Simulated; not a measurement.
# Mg14Zn10O24: results and run times by method

The system is an interface cell of composition Mg14Zn10O24. A run at the HSE06 level (48 atoms, 3×4×1 k mesh) took 53 s, on one NVIDIA H100 GPU and 4 threads of an AMD EPYC 7R13 (Zen 3). Every run below took under a minute.

Cell: 48 atoms, edges of 5.331, 3.302 and 33.106 Å, angles of 90°. Single points with forces, populations and analysis of states, run with an electronic-structure code. Settings: a 3×4×1 k mesh; no spin polarisation. Each run used one NVIDIA H100 GPU and 4 threads of an AMD EPYC 7R13 (Zen 3).

| Method | Basis | Gap (eV) | Largest force (eV/Å) | Wall time |
| --- | --- | --- | --- | --- |
| r²SCAN | PAW, 500 eV | 1.63 | 0.096 | 6.3 s |
| HSE06 | PAW, 420 eV | 2.89 | 0.165 | 53 s |

No cost ratio is given, since the runs differ in settings.

The HSE06 run was launched with `dft run in.yaml --threads 4 --pin off --max-ram 42750MiB --runs-dir r --events-out ev --progress --plain --backend cuda --devices 0, --max-vram 37GiB`.

Times are wall-clock times, each measured once on a shared host, where other jobs can slow it. Other jobs may have used the GPU too. The program was a development build of December 2026, and later builds may differ in speed. Gaps lie between the cell's highest filled and lowest empty level on the k mesh. The results hold for the settings shown, and need not be converged.
